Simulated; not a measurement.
# Timings for C4F6: PBE, CCSD(T) and more

C4F6 has 10 atoms, and is taken here with a charge of +1 and with spin multiplicity 2. A run at the CCSD(T)/def2-SVP level (140 basis functions) needed 40 s, on 8 threads of an Intel Xeon 6975P-C (Granite Rapids). Every run below took under a minute.

Neighbour distances: C–F 1.30 to 1.32 Å, C–C 1.25 to 1.53 Å. Single points, run with an electronic-structure code. Settings: def2-SVP (140 functions); unrestricted. Each run used 8 threads of an Intel Xeon 6975P-C (Granite Rapids).

| Method | Energy (hartree) | Correlation energy (hartree) | Wall time | Notes |
| --- | --- | --- | --- | --- |
| BLYP | −750.32501 | – | 2.8 s |  |
| PBE | −749.68199 | – | 2.9 s |  |
| r²SCAN | −750.07083 | – | 6.0 s |  |
| HF | −747.03373 | – | 2.7 s |  |
| B3LYP | −750.39236 | – | 2.4 s |  |
| PBE0-D4 | −749.66990 | – | 2.5 s |  |
| ωB97M-V | −750.21547 | – | 6.6 s |  |
| B2PLYP | −749.80425 | – | 3.0 s | 10 frozen orbitals |
| MP2 | −748.58343 | −1.54969 | 2.8 s | 10 frozen orbitals |
| RPA@PBE | −749.22124 | −2.33086 | 3.9 s | 10 frozen orbitals |
| CCSD(T) | −748.65557 | −1.62184 | 40 s | 10 frozen orbitals |

No ratio to PBE is drawn for the higher levels, because of different settings or searches for a lower state. MP2 gives 96 % of the correlation energy of CCSD(T).

The CCSD(T) run was launched with `dft run in.yaml --threads 8 --pin off --max-ram 17400MiB --events-out events.jsonl --progress --plain --runs-dir runs`.

Each time is the wall time of a single run on a shared host, where other jobs can slow it. The program was a development build of December 2026, and later builds may differ in speed. Unless noted, its times include a search for a lower state from other starts. Results belong to these settings; their convergence is not shown here.
